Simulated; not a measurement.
# What HF and r²SCAN cost for C2H5F3GeO

C2H5F3GeO (SMILES CC(F)[O][GeH]([F])[F]) has 12 atoms, and is taken here as neutral and with spin multiplicity 1. A run at the r²SCAN-D4/def2-SVP level (141 basis functions) needed 2.5 s, on 2 threads of an Intel Xeon Platinum 8375C (Ice Lake). Every run below took under ten seconds.

Neighbour distances include: Ge–F 1.70 to 1.72 Å, Ge–O 1.73 Å, C–F 1.39 Å, C–O 1.38 Å. Single points, computed with an electronic-structure code. Each run used 2 threads of an Intel Xeon Platinum 8375C (Ice Lake).

| Method | Basis | Energy (hartree) | HOMO–LUMO gap (eV) | Wall time | Notes |
| --- | --- | --- | --- | --- | --- |
| r²SCAN-D4 | def2-SVP (141 functions) | −2530.24959 | 7.45 | 2.5 s | no search from other starts |
| HF | STO-3G (53 functions) | −2497.49404 | – | 0.46 s |  |

No cost ratio is given, since the runs differ in settings.

The r²SCAN-D4/def2-SVP run was launched with `dft run input.yaml --threads 2 --pin off --max-ram 6090MiB --events-out events.jsonl --progress --plain --runs-dir runs`.

Each time is the wall time of a single run on a shared host, where other jobs can slow it. The program was a development build of December 2026, and later builds may differ in speed. Unless noted, its times include a search for a lower state from other starts. Results belong to these settings; their convergence is not shown here.
